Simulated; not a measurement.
# How long does HSE06 take for CuSn35Se36?

The system is a supercell of composition CuSn35Se36 with a charge of −1 per cell. A run at the HSE06 level (72 atoms, 1×1×1 shifted k mesh) finished in 55 s, on one NVIDIA H100 GPU and 4 threads of an AMD EPYC 7R13 (Zen 3), building on an earlier run. Every run below took under a minute.

Cell: 72 atoms, edges of 11.812, 12.624 and 13.676 Å, angles of 90°, 28.32 Å³ per atom. Single points with forces, run with an electronic-structure code. Settings: no spin polarisation. Each one ran with one NVIDIA H100 GPU and 4 threads of an AMD EPYC 7R13 (Zen 3).
- PBE (plane waves to 420 eV with PAW (an earlier set); 2×2×2 shifted mesh; started from an earlier run; also populations and analysis of states): 23 s; gap 1.17 eV, largest force 0.059 eV/Å
- r²SCAN (plane waves to 500 eV with PAW (an earlier set); 1×1×1 shifted mesh): 12 s; gap 1.47 eV, largest force 0.272 eV/Å
- HSE06 (plane waves to 420 eV with PAW (an earlier set); 1×1×1 shifted mesh; started from an earlier run; also populations and analysis of states): 55 s; gap 1.81 eV, largest force 0.280 eV/Å

No ratio to PBE is drawn for r²SCAN or HSE06, since the runs differ in settings.

Each time is the wall time of a single run on a shared host, where other jobs can slow it. Other jobs may have used the GPU too. The times of the program are those of a development build of December 2026. Gaps lie between the cell's highest filled and lowest empty level on the k mesh. Results belong to these settings; their convergence is not shown here.
